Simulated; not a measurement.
CdCl4: results and run times by method

CdCl4 has 5 atoms, and is taken here with a charge of −2 and with spin multiplicity 1. A run at the CCSD(T)/def2-SVPD level (142 basis functions) finished in 35 s, on 4 threads of an Arm Neoverse V1, building on an earlier run. Every run below took under a minute.

Neighbour distances: Cd–Cl 2.54 Å. Single points, run with an electronic-structure code. Settings: no search from other starts; core potential. Each one ran with 4 threads of an Arm Neoverse V1.

Method     Basis                       Energy (hartree)  Correlation energy (hartree)  HOMO–LUMO gap (eV)  Wall time  Notes
LDA        def2-TZVPD (224 functions)  −2002.63928       –                             4.25                1.6 s      started from an earlier run
revPBE-D4  def2-TZVPD (224 functions)  −2008.60003       –                             4.29                2.9 s      started from an earlier run
B97M-V     def2-TZVPD (224 functions)  −2008.40619       –                             4.82                10 s       started from an earlier run
r²SCAN-D4  def2-TZVPD (224 functions)  −2008.82475       –                             5.04                6.5 s      started from an earlier run
HF         def2-TZVPD (224 functions)  −2005.15777       –                             –                   5.5 s      also forces
HSE06-D4   def2-TZVPD (224 functions)  −2008.24326       –                             5.53                5.5 s      started from an earlier run
LC-ωPBE    def2-TZVPD (224 functions)  −2008.40573       –                             10.07               3.7 s      started from an earlier run
PBE0-D4    def2-TZVPD (224 functions)  −2008.27568       –                             6.22                5.5 s      started from an earlier run
MP2        def2-TZVPD (224 functions)  −2006.43229       −1.27280                      –                   4.0 s      20 frozen orbitals; started from an earlier run
RPA@PBE    def2-TZVPD (224 functions)  −2007.00399       −1.91857                      –                   7.5 s      20 frozen orbitals; started from an earlier run
CCSD(T)    def2-SVPD (142 functions)   −2005.57691       −1.03862                      –                   35 s       20 frozen orbitals; started from an earlier run

No ratio to LDA/def2-TZVPD is drawn for the higher levels, because of different settings or a start from an earlier run. Some correlated runs don't start from the lowest Hartree–Fock determinant. The highest filled level lies above zero in at least one run, where the extra charge is then held only by the finite basis.

The CCSD(T)/def2-SVPD run was launched with:
    dft run in.yaml --threads 4 --pin off --events-out ev --progress --plain --max-ram 3916MiB

Each time is the wall time of a single run on a host shared with other jobs, which makes it rough. The program was a development build of December 2026, and later builds may differ in speed. Unless noted, its times include a search for a lower state from other starts. Results belong to these settings; their convergence is not shown here.
